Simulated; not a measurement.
What r²SCAN and CCSD(T) cost for C2H3AlGe

C2H3AlGe has 7 atoms, and is taken here as neutral and with spin multiplicity 1. A run at the CCSD(T)/def2-TZVP level (165 basis functions) needed 35 s, on 2 threads of an Arm Neoverse V2. Every run below took under a minute.

Neighbour distances include: Al–Ge 2.45 Å, Ge–C 2.05 Å, Al–C 1.95 to 2.31 Å, C–C 1.36 Å. Single points, computed with an electronic-structure code. Each one ran with 2 threads of an Arm Neoverse V2.

Method     Basis                    Energy (hartree)  Wall time  Notes
r²SCAN-D4  def2-SVP (93 functions)  −2396.88281       1.6 s      no search from other starts
HF         STO-3G (40 functions)    −2367.16017       0.14 s

No cost ratio is given, since the runs differ in settings.

Another geometry was used too. Neighbour distances include: Al–Ge 2.48 Å, Ge–C 2.17 Å, Al–C 1.92 to 2.13 Å, C–C 1.34 Å. Single point, run with an electronic-structure code. Settings: def2-TZVP (165 functions). CCSD(T) (16 frozen orbitals) took 35 s on 2 threads of an Arm Neoverse V2. Result: energy −2395.38118 hartree, correlation energy −0.67774 hartree.

The CCSD(T)/def2-TZVP run was launched with:
    dft run input.yaml --threads 2 --pin off --max-ram 4350MiB --events-out events.jsonl --progress --plain --runs-dir runs

Times are wall-clock times, each measured once on a host shared with other jobs, which makes it rough. The program was a development build of December 2026, and later builds may differ in speed. Unless noted, its times include a search for a lower state from other starts. Results belong to these settings; their convergence is not shown here.
